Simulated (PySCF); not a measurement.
C5H8BNO3 at 2 levels of theory: results, times and hardware

C5H8BNO3 (SMILES CN(C)C(=O)C#CB(O)O) has 18 atoms, and is taken here as neutral and with spin multiplicity 1. An NMR calculation at the PBE0/pcSseg-1 level (210 basis functions) finished in 28 s in PySCF, on 1 thread of an Arm Neoverse V2. Every run below took under a minute.

Neighbour distances include: C–O 1.22 Å, C–N 1.36 to 1.44 Å, B–O 1.35 to 1.36 Å, C–C 1.22 to 1.46 Å. NMR calculations, computed with PySCF 2.14.0 (with in-house routines). Settings: pcSseg-1 (210 functions); density fitting. Each one ran with 1 thread of an Arm Neoverse V2.

Method   Mean C shielding (ppm)  Mean H shielding (ppm)  HOMO–LUMO gap (eV)  Wall time  Notes
PBE0     101.6                   27.59                   5.66                28 s       continuum solvent, methanol
ωB97X-D  101.7                   28.07                   9.37                35 s

No ratio is drawn from the two times, since the runs differ in settings.

Times are wall-clock times, each measured once on a shared host, where other jobs can slow it. The results hold for the settings shown, and need not be converged.
